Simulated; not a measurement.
The cost of calculations on Lu3SbAs4

The system is a crystal of composition Lu3SbAs4. A relaxation of cell and atoms at the r²SCAN+rVV10 level (8 atoms, 6×6×6 k mesh) finished in 3.1 min, on 4 threads of an Arm Neoverse V2. Every run below took under five minutes.

Starting cell: 8 atoms, space group R-3m, edges of 13.395 Å, angles of 17.1°, 22.66 Å³ per atom. Relaxation of cell and atoms, run with an electronic-structure code. Further output: fields on a grid. Settings: plane waves to 500 eV with PAW; a 6×6×6 k mesh; no spin polarisation. r²SCAN+rVV10 took 3.1 min on 4 threads of an Arm Neoverse V2. Result: relaxed volume 23.12 Å³/atom, no gap.

Starting cell: 8 atoms, space group R-3m, edges of 13.366 Å, angles of 17.4°, 23.25 Å³ per atom. Relaxation of cell and atoms, run with an electronic-structure code. Settings: plane waves to 420 eV with PAW; a 6×6×6 k mesh; no spin polarisation. PBEsol took 67 s on 4 threads of an Arm Neoverse V2. Result: relaxed volume 22.66 Å³/atom, no gap.

The r²SCAN+rVV10 run was launched with:
    dft run input.yaml --threads 4 --pin off --max-ram 4608MiB --backend cpu --events-out ev --progress --plain --runs-dir out

Each time is the wall time of a single run on a host shared with other jobs, which makes it rough. The times of the program are those of a development build of December 2026. Results belong to these settings; their convergence is not shown here.
